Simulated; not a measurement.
# Timings for C3H9FO2Si: r²SCAN, CCSD(T) and more

C3H9FO2Si (SMILES COC(C)O[SiH2]F) has 16 atoms, and is taken here as neutral and with spin multiplicity 1. A run at the CCSD(T)/def2-SVP level (147 basis functions) took 9.9 s, on 4 threads of an Intel Xeon 6975P-C (Granite Rapids).

Neighbour distances include: Si–F 1.63 Å, Si–O 1.65 Å, C–O 1.38 to 1.43 Å, C–C 1.51 Å. Single points, run with an electronic-structure code. Hardware for each run: 4 threads of an Intel Xeon 6975P-C (Granite Rapids).

| Method | Basis | Energy (hartree) | Correlation energy (hartree) | Wall time | Notes |
| --- | --- | --- | --- | --- | --- |
| MP2 | def2-TZVPP (354 functions) | −658.57678 | −1.36435 | 5.1 s | 11 frozen orbitals |
| CCSD(T) | def2-SVP (147 functions) | −657.82449 | −1.16635 | 9.9 s | 11 frozen orbitals |

No cost ratio is given, since the runs differ in settings.

Another geometry was used too. Neighbour distances include: Si–F 1.60 Å, Si–O 1.61 Å, C–O 1.39 to 1.41 Å, C–C 1.52 Å. Single point, run with an electronic-structure code. Settings: def2-SVP (147 functions); no search from other starts. r²SCAN-D4 took 0.86 s on 4 threads of an Intel Xeon 6975P-C (Granite Rapids). Result: energy −659.00699 hartree.

The CCSD(T)/def2-SVP run was launched with `dft run input.yaml --threads 4 --pin off --max-ram 7830MiB --events-out events.jsonl --progress --plain --runs-dir runs`.

Each time is the wall time of a single run on a shared host, where other jobs can slow it. The times of the program are those of a development build of December 2026. Unless noted, its times include a search for a lower state from other starts. The results hold for the settings shown, and need not be converged.
